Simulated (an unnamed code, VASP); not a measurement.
# Timings for GaBi: PBE, HSE06 and more

The system is a slab of composition GaBi. A run at the HSE06 level (2 atoms, 6×6×1 k mesh) needed 43 s in the unnamed code, on one NVIDIA H100 GPU and 2 threads of an AMD EPYC 7R13 (Zen 3).

Cell: 2 atoms, edges of 4.460, 4.460 and 24.600 Å, angles of 90°, 90° and 120°. Single points with forces and stress, run with the unnamed code. Settings: a 6×6×1 k mesh; no spin polarisation.

| Method | Basis | Gap (eV) | Largest force (eV/Å) | Wall time | Hardware | Notes |
| --- | --- | --- | --- | --- | --- | --- |
| PBE | PAW, 420 eV | 0.16 | 0.171 | 4.6 s | 2 threads, Arm Neoverse V1 | also bands on a path |
| r²SCAN | PAW, 500 eV | 0.44 | 0.004 | 6.1 s | 4 threads, Arm Neoverse V1 |  |
| HF | PAW, 420 eV | 5.37 | 0.140 | 52 s | 1 × NVIDIA H100 + 2 threads, AMD EPYC 7R13 (Zen 3) | also bands on a path |
| HSE06 | PAW, 420 eV | 0.68 | 0.023 | 43 s | 1 × NVIDIA H100 + 2 threads, AMD EPYC 7R13 (Zen 3) | also bands on a path |
| PBE0 | PAW, 420 eV | 1.22 | 0.016 | 46 s | 1 × NVIDIA H100 + 2 threads, AMD EPYC 7R13 (Zen 3) | also bands on a path |

No ratio to PBE is drawn for r²SCAN, HSE06 or PBE0, since the runs differ in hardware or settings. The gap is 0.52 eV wider with HSE06 than with PBE.

The cell is the same as above. Single points with forces and stress, computed with VASP 6.6.1. Settings: a 6×6×1 k mesh; no spin polarisation. Each one ran with 1 MPI rank on an AMD EPYC (Zen 5).

| Method | Basis | Gap (eV) | Largest force (eV/Å) |
| --- | --- | --- | --- |
| PBE | PAW (Bi_d, Ga_d), 400 eV | – | 0.179 |
| r²SCAN | PAW (Bi_d, Ga_d), 440 eV | 0.43 | 0.012 |
| PBE0 | PAW (Bi_d, Ga_d), 400 eV | 1.23 | 0.029 |

The starting cell is the same as above. Relaxation of the atoms and part of the cell, computed with the unnamed code. Settings: plane waves to 420 eV with PAW; a 6×6×1 k mesh; no spin polarisation. HSE06 took 2.0 min on one NVIDIA H100 GPU and 2 threads of an AMD EPYC 7R13 (Zen 3). Result: gap 0.69 eV.

Another structure of this composition, at the start: 2 atoms, edges of 4.526, 4.526 and 24.600 Å, angles of 90°, 90° and 120°. Relaxations of the atoms and part of the cell, computed with the unnamed code. Settings: a 6×6×1 k mesh; no spin polarisation. Each one ran with one NVIDIA H100 GPU and 2 threads of an AMD EPYC 7R13 (Zen 3).

| Method | Basis | Gap (eV) | Wall time |
| --- | --- | --- | --- |
| PBEsol | PAW, 420 eV | 0.16 | 28 s |
| r²SCAN | PAW, 500 eV | 0.44 | 8.0 s |

No ratio is drawn from the two times, since the runs differ in settings.

Each step of the PBE0 (VASP) run was launched with `mpirun -np 1 vasp_std > vasp.out`.

Each time is the wall time of a single run on a shared host, where other jobs can slow it. Other jobs may have used the GPU too. The unnamed code was a development build of December 2026, and later builds may differ in speed. Gaps lie between the cell's highest filled and lowest empty level on the k mesh. The results hold for the settings shown, and need not be converged.
